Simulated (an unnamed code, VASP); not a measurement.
# CuHO2: results and run times by method

The system is a crystal of composition CuHO2. A run at the r²SCAN+U level (8 atoms, 4×4×6 k mesh) finished in 20 min in VASP, with 1 MPI rank on an Intel Xeon Platinum 8375C (Ice Lake).

Starting cell: 8 atoms, space group Pmn2_1, edges of 2.774, 6.177 and 4.448 Å, angles of 90°, 9.53 Å³ per atom. Relaxation of cell and atoms, computed with the unnamed code. Further output: fields on a grid. Settings: plane waves to 420 eV with PAW; a 10×6×6 k mesh; no spin polarisation; PBE. Result: relaxed volume 9.64 Å³/atom, gap 0.61 eV.

Another cell: 8 atoms, space group Pmn2_1, edges of 4.909, 4.337 and 2.986 Å, angles of 90°, 7.95 Å³ per atom. Single point with forces, stress and populations, computed with VASP 6.6.1. Settings: plane waves to 660 eV with PAW (Cu, H, O); a 4×4×6 k mesh; spin-polarised; symmetry off. r²SCAN+U (U = 6.08 eV on Cu) took 20 min with 1 MPI rank on an Intel Xeon Platinum 8375C (Ice Lake). Result: gap 0.96 eV, pressure −16.0 GPa, largest force 1.748 eV/Å.

The forces show that the atoms are well away from equilibrium. The time of r²SCAN+U includes a first step with PBE, which took 5.0 min.

Each step of the r²SCAN+U run was launched with `mpirun -np 1 vasp_std > vasp.out`.

Times are wall-clock times, each measured once on a shared host, where other jobs can slow it. Gaps are read on the k mesh, which can miss the band edges. Results belong to these settings; their convergence is not shown here.
